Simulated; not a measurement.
# How long does B3LYP take for WH5O3F?

WH5O3F has 10 atoms, and is taken here as neutral and with spin multiplicity 1. A geometry optimisation at the B3LYP/def2-SVP level (113 basis functions) needed 29 s, on 2 threads of an Intel Xeon 6975P-C (Granite Rapids). Every run below took under five minutes.

Neighbour distances at the start: W–F 1.86 Å, W–O 1.90 to 1.94 Å, W–H 1.71 Å, O–H 0.97 to 0.98 Å. Geometry optimisation, computed with an electronic-structure code. Settings: def2-SVP (113 functions); core potential. B3LYP took 29 s on 2 threads of an Intel Xeon 6975P-C (Granite Rapids). Result: energy −395.48561 hartree, dipole 2.36 D.

Neighbour distances at the start: W–F 1.85 Å, W–O 1.94 Å, W–H 1.72 Å, O–H 1.01 Å. Geometry optimisation, run with an electronic-structure code. Settings: def2-SVP (113 functions); core potential. PBE-D4 took 88 s on 2 threads of an Intel Xeon Platinum 8259CL (Cascade Lake). Result: energy −395.19143 hartree, dipole 1.72 D.

The B3LYP run was launched with `dft run input.yaml --threads 2 --pin off --max-ram 3072MiB --backend cpu --events-out ev --progress --plain --runs-dir out`.

Each time is the wall time of a single run on a host shared with other jobs, which makes it rough. The program was a development build of December 2026, and later builds may differ in speed. Unless noted, its times include a search for a lower state from other starts. Results belong to these settings; their convergence is not shown here.
